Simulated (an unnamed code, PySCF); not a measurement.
C5H5NOS at 3 levels of theory: results, times and hardware

C5H5NOS (SMILES CC(=O)c1cnsc1) has 13 atoms, and is taken here as neutral and with spin multiplicity 1. An NMR calculation at the PBE0/pcSseg-1 level (168 basis functions) finished in PySCF, on 1 thread of an Arm Neoverse V2.

Neighbour distances include: N–S 1.63 Å, C–S 1.70 Å, C–O 1.21 Å, C–N 1.30 Å. Single points, computed with the unnamed code. Each run used 4 threads of an Arm Neoverse V1.

Method     Basis                     Energy (hartree)  Wall time  Notes
r²SCAN-D4  def2-SVP (141 functions)  −721.12406        2.4 s      no search from other starts
HF         STO-3G (49 functions)     −710.65014        0.26 s

No ratio is drawn from the two times, since the runs differ in settings.

Neighbour distances include: N–S 1.63 Å, C–S 1.70 Å, C–O 1.21 Å, C–N 1.30 Å. NMR calculation with field gradients and fields on a grid, run with PySCF 2.14.0 (with in-house routines). Settings: pcSseg-1 (168 functions); density fitting; PBE0 on 1 thread of an Arm Neoverse V2. Result: mean C shielding 48.0 ppm, mean H shielding 26.46 ppm, HOMO–LUMO gap 5.74 eV.

The r²SCAN-D4/def2-SVP run was launched with:
    dft run input.yaml --threads 4 --pin off --max-ram 7830MiB --events-out events.jsonl --progress --plain --runs-dir runs

Each time is the wall time of a single run on a host shared with other jobs, which makes it rough. The unnamed code was a development build of December 2026, and later builds may differ in speed. Unless noted, its times include a search for a lower state from other starts. Results belong to these settings; their convergence is not shown here.
